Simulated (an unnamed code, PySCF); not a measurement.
# Timings for C4H9BS2: r²SCAN, CCSD(T) and more

C4H9BS2 (SMILES CB1SCCCS1) has 16 atoms, and is taken here as neutral and with spin multiplicity 1. A run at the CCSD(T)/def2-SVP level (151 basis functions) finished in 28 s in the unnamed code, on 4 threads of an Arm Neoverse V2.

Neighbour distances include: C–S 1.83 Å, B–S 1.79 Å, C–C 1.52 Å, B–C 1.58 Å. Single points, computed with the unnamed code. Each run used 4 threads of an Arm Neoverse V2.

| Method | Basis | Energy (hartree) | Correlation energy (hartree) | Wall time | Notes |
| --- | --- | --- | --- | --- | --- |
| MP2 | def2-TZVPP (365 functions) | −977.75542 | −1.13718 | 9.0 s | 15 frozen orbitals |
| CCSD(T) | def2-SVP (151 functions) | −977.17005 | −1.02234 | 28 s | 15 frozen orbitals |

No cost ratio is given, since the runs differ in settings.

Another geometry was used too. Neighbour distances include: C–S 1.84 Å, B–S 1.79 Å, C–C 1.52 Å, B–C 1.58 Å. TDDFT calculation with polarisability, computed with PySCF 2.14.0 (with in-house routines). Settings: def2-SVPD (226 functions); density fitting; B3LYP (8 singlets and 3 triplets). Result: lowest singlet excitation 5.40 eV, HOMO–LUMO gap 6.11 eV.

Neighbour distances include: C–S 1.84 Å, B–S 1.79 Å, C–C 1.52 Å, B–C 1.58 Å. Single point, run with the unnamed code. Settings: def2-SVP (151 functions); no search from other starts. r²SCAN-D4 took 2.1 s on 4 threads of an Arm Neoverse V2. Result: energy −978.61039 hartree.

The CCSD(T)/def2-SVP run was launched with `dft run input.yaml --threads 4 --pin off --max-ram 7830MiB --events-out events.jsonl --progress --plain --runs-dir runs`.

Times are wall-clock times, each measured once on a shared host, where other jobs can slow it. The unnamed code was a development build of December 2026, and later builds may differ in speed. Unless noted, its times include a search for a lower state from other starts. The results hold for the settings shown, and need not be converged.
